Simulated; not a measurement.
# Timings for BN2H6F: r²SCAN and B3LYP

BN2H6F has 10 atoms, and is taken here as neutral and with spin multiplicity 1. A geometry optimisation at the B3LYP/6-31G* level (72 basis functions) needed 58 s, on 1 thread of an Arm Neoverse V1.

Neighbour distances at the start: B–F 1.35 Å, B–N 1.41 to 1.48 Å, N–H 1.01 Å, H–H 0.71 Å. No bond of normal length joins BN2H4F and H2, which come within 2.27 Å. Geometry optimisation, computed with an electronic-structure code. Settings: 6-31G* (72 functions). B3LYP took 58 s on 1 thread of an Arm Neoverse V1. Result: energy −237.92053 hartree, dipole 2.19 D.

Neighbour distances at the start: B–F 1.34 Å, B–N 1.41 Å, N–H 1.01 Å, H–H 0.72 Å. No bond of normal length joins BN2H4F and H2, which come within 2.13 Å. Geometry optimisation, run with an electronic-structure code. Settings: def2-SVP (86 functions). r²SCAN took 35 s on 2 threads of an Arm Neoverse V1. Result: energy −237.62125 hartree, dipole 2.56 D.

The B3LYP/6-31G* run was launched with `dft run input.yaml --threads 1 --pin off --max-ram 2048MiB --backend cpu --events-out ev --progress --plain --runs-dir out`.

Times are wall-clock times, each measured once on a shared host, where other jobs can slow it. The times of the program are those of a development build of December 2026. Unless noted, its times include a search for a lower state from other starts. Results belong to these settings; their convergence is not shown here.
